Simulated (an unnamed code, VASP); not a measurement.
# What HSE06 cost for BeZn5TeSe5

The system is an interface cell of composition BeZn5TeSe5. A run at the HSE06+SOC level (12 atoms, 4×4×1 k mesh) finished in 29 s in the unnamed code, on one NVIDIA GB200 GPU and 8 threads of an Arm Neoverse V2.

Cell: 12 atoms, edges of 3.983, 3.983 and 19.543 Å, angles of 90°, 90° and 120°. Single point with forces, populations and analysis of states, computed with the unnamed code. Settings: plane waves to 420 eV with PAW; a 4×4×1 k mesh; noncollinear spin. HSE06+SOC took 29 s on one NVIDIA GB200 GPU and 8 threads of an Arm Neoverse V2. Result: gap 1.40 eV, largest force 0.174 eV/Å.

The cell is the same as above. Single point with forces and stress, run with VASP 6.6.1. Settings: plane waves to 520 eV with PAW (Be, Se, Te, Zn); a 6×6×2 k mesh; no spin polarisation. PBEsol result: gap 0.65 eV, largest force 0.015 eV/Å.

The HSE06+SOC run was launched with `dft run in.yaml --threads 8 --pin off --max-ram 118750MiB --runs-dir r --events-out ev --progress --plain --backend cuda --devices 0, --max-vram 170GiB`.

Each time is the wall time of a single run on a shared host, where other jobs can slow it. Other jobs may have used the GPU too. The times of the unnamed code are those of a development build of December 2026. With spin, its times can include a search for a lower state. Gaps lie between the cell's highest filled and lowest empty level on the k mesh. The results hold for the settings shown, and need not be converged.
